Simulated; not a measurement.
C2H3AlF at 7 levels of theory: results, times and hardware

C2H3AlF has 7 atoms, and is taken here as neutral and with spin multiplicity 2. A run at the CCSD(T)/def2-SVP level (75 basis functions) finished in 15 s, on 1 thread of an Arm Neoverse V1. Every run below took under a minute.

Neighbour distances: Al–F 1.68 Å, Al–C 1.96 Å, C–C 1.35 Å, C–H 1.10 Å. Single points, run with an electronic-structure code. Settings: def2-SVP (75 functions); unrestricted. Each run used 1 thread of an Arm Neoverse V1.

Method   Energy (hartree)  Correlation energy (hartree)  Wall time  Notes
PBE      −419.73975        –                             3.3 s
r²SCAN   −419.96182        –                             8.4 s
HF       −418.64511        –                             2.8 s
B3LYP    −420.10196        –                             4.5 s
ωB97M-V  −419.99466        –                             20 s
MP2      −419.13294        −0.48783                      2.6 s      8 frozen orbitals
CCSD(T)  −419.18152        −0.53640                      15 s       8 frozen orbitals

No ratio to PBE is drawn for the higher levels, because of different settings or searches for a lower state. MP2 gives 91 % of the correlation energy of CCSD(T).

The CCSD(T) run was launched with:
    dft run molecule.yaml --threads 1 --pin off --max-ram 3480MiB --events-out events.jsonl --progress --plain --runs-dir runs

Times are wall-clock times, each measured once on a host shared with other jobs, which makes it rough. The program was a development build of December 2026, and later builds may differ in speed. Unless noted, its times include a search for a lower state from other starts. The results hold for the settings shown, and need not be converged.
